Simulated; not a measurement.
C8H20AlN at 10 levels of theory: results, times and hardware

C8H20AlN has 30 atoms, and is taken here as neutral and with spin multiplicity 1. A run at the CCSD(T)/def2-TZVP level (422 basis functions) took 31 s, on one NVIDIA H100 GPU and 4 threads of an AMD EPYC 7R13 (Zen 3). Every run below took under a minute.

Neighbour distances include: Al–N 1.78 Å, Al–C 1.97 to 1.98 Å, C–C 1.52 to 1.54 Å, N–H 1.01 Å. Single points, computed with an electronic-structure code. Each one ran with one NVIDIA H100 GPU and 4 threads of an AMD EPYC 7R13 (Zen 3).

Method     Basis                      Energy (hartree)  Dipole (D)  Wall time  Notes
LDA        def2-TZVPP                 −609.76188        0.57        4.5 s      also forces
PBE-D4     def2-TZVPP                 −613.64359        0.55        4.5 s      also forces
B97M-V     def2-TZVPP                 −614.23177        0.55        6.8 s      also forces
r²SCAN-D4  def2-TZVPP                 −614.03237        0.53        4.8 s      also forces
B3LYP-D4   def2-TZVPP                 −614.36557        0.51        6.0 s      also forces
PBE0-D4    def2-TZVPP                 −613.73129        0.49        7.0 s      also forces
ωB97M-V    def2-TZVPP                 −614.05842        0.50        8.0 s      also forces
B2PLYP     def2-TZVPP                 −613.81022        –           6.0 s
MP2        def2-TZVPP                 −612.86739        –           3.7 s
CCSD(T)    def2-TZVP (422 functions)  −612.98325        –           31 s

No ratio to PBE-D4/def2-TZVPP is drawn for the higher levels, because of different settings or a GPU on a shared host.

Each time is the wall time of a single run on a host shared with other jobs, which makes it rough. Other jobs may have used the GPU too. The times of the program are those of a development build of December 2026. Unless noted, its times include a search for a lower state from other starts. The results hold for the settings shown, and need not be converged.
